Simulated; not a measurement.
# The cost of calculations on C3H11AlFN

C3H11AlFN (SMILES C[NH2+][Al-]([CH3])([CH3])[F]) has 17 atoms, and is taken here as neutral and with spin multiplicity 1. A run at the CCSD(T)/def2-SVP level (143 basis functions) needed 19 s, on 4 threads of an Arm Neoverse V2. Every run below took under a minute.

Neighbour distances include: Al–F 1.69 Å, Al–N 2.05 Å, Al–C 1.97 Å, C–N 1.47 Å. Single points, run with an electronic-structure code. Hardware for each run: 4 threads of an Arm Neoverse V2.

| Method | Basis | Energy (hartree) | Correlation energy (hartree) | HOMO–LUMO gap (eV) | Dipole (D) | Wall time | Notes |
| --- | --- | --- | --- | --- | --- | --- | --- |
| BLYP-D4 | def2-TZVPP (351 functions) | −518.13668 | – | 4.83 | – | 3.1 s |  |
| revPBE-D4 | def2-TZVPP (351 functions) | −518.10103 | – | 5.00 | – | 2.8 s |  |
| B97M-V | def2-TZVPP (351 functions) | −518.11816 | – | 5.49 | – | 14 s |  |
| r²SCAN-D4 | def2-TZVPP (351 functions) | −518.04622 | – | 5.93 | 5.41 | 7.0 s | also forces |
| HSE06-D4 | def2-TZVPP (351 functions) | −517.77803 | – | 6.34 | – | 5.0 s |  |
| PBE0-D4 | def2-TZVPP (351 functions) | −517.79997 | – | 7.11 | – | 4.6 s |  |
| ωB97X-V | def2-TZVPP (351 functions) | −518.09404 | – | 11.37 | – | 12 s |  |
| PBE-QIDH | def2-TZVPP (351 functions) | −517.67370 | – | – | – | 9.5 s | 10 frozen orbitals |
| MP2 | def2-TZVPP (351 functions) | −517.16733 | −1.10192 | – | – | 6.0 s | 10 frozen orbitals |
| RPA@PBE | def2-TZVPP (351 functions) | −517.81904 | −1.81583 | – | – | 9.5 s | 10 frozen orbitals |
| CCSD(T) | def2-SVP (143 functions) | −516.62373 | −0.96601 | – | – | 19 s | 10 frozen orbitals |

On like hardware and at like settings, PBE-QIDH/def2-TZVPP took about 3.1 times as long as BLYP-D4/def2-TZVPP, MP2/def2-TZVPP about 2.0 times and RPA@PBE/def2-TZVPP about 3.1 times. No ratio to BLYP-D4/def2-TZVPP is drawn for r²SCAN-D4/def2-TZVPP or CCSD(T)/def2-SVP, since the runs differ in settings.

The CCSD(T)/def2-SVP run was launched with `dft run in.yaml --threads 4 --pin off --events-out ev --progress --plain --max-ram 11315MiB`.

Times are wall-clock times, each measured once on a shared host, where other jobs can slow it. The times of the program are those of a development build of December 2026. Unless noted, its times include a search for a lower state from other starts. The results hold for the settings shown, and need not be converged.
